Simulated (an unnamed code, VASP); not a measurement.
# How long does r²SCAN take for MgAg2SnSe4?

The system is a crystal of composition MgAg2SnSe4. A relaxation of cell and atoms at the r²SCAN+rVV10 level (8 atoms, 6×6×6 k mesh) finished in 4.2 h in VASP, with 1 MPI rank on an AMD EPYC (Zen 5).

Starting cell: 8 atoms, space group I-42m, edges of 7.372 Å, angles of 132.4°, 132.4° and 69.5°, 26.75 Å³ per atom. Relaxation of cell and atoms, computed with VASP 6.6.1. Settings: plane waves to 660 eV with PAW (Ag, Mg, Se, Sn_d); a 6×6×6 k mesh; no spin polarisation. r²SCAN+rVV10 took 4.2 h with 1 MPI rank on an AMD EPYC (Zen 5). Result: relaxed volume 26.97 Å³/atom, gap 0.42 eV.

The time of r²SCAN+rVV10 includes a first relaxation with PBE, which took 40 min.

Starting cell: 8 atoms, space group I-42m, edges of 7.229 Å, angles of 131.8°, 131.8° and 70.5°, 25.71 Å³ per atom. Relaxation of cell and atoms, computed with the unnamed code. Further output: fields on a grid. Settings: plane waves to 420 eV with PAW; a 6×6×6 k mesh; no spin polarisation; PBEsol. Result: relaxed volume 26.75 Å³/atom, no gap.

Each step of the r²SCAN+rVV10 run was launched with `mpirun -np 1 vasp_std > vasp.out`.

Each time is the wall time of a single run on a host shared with other jobs, which makes it rough. Gaps are read on the k mesh, which can miss the band edges. The results hold for the settings shown, and need not be converged.
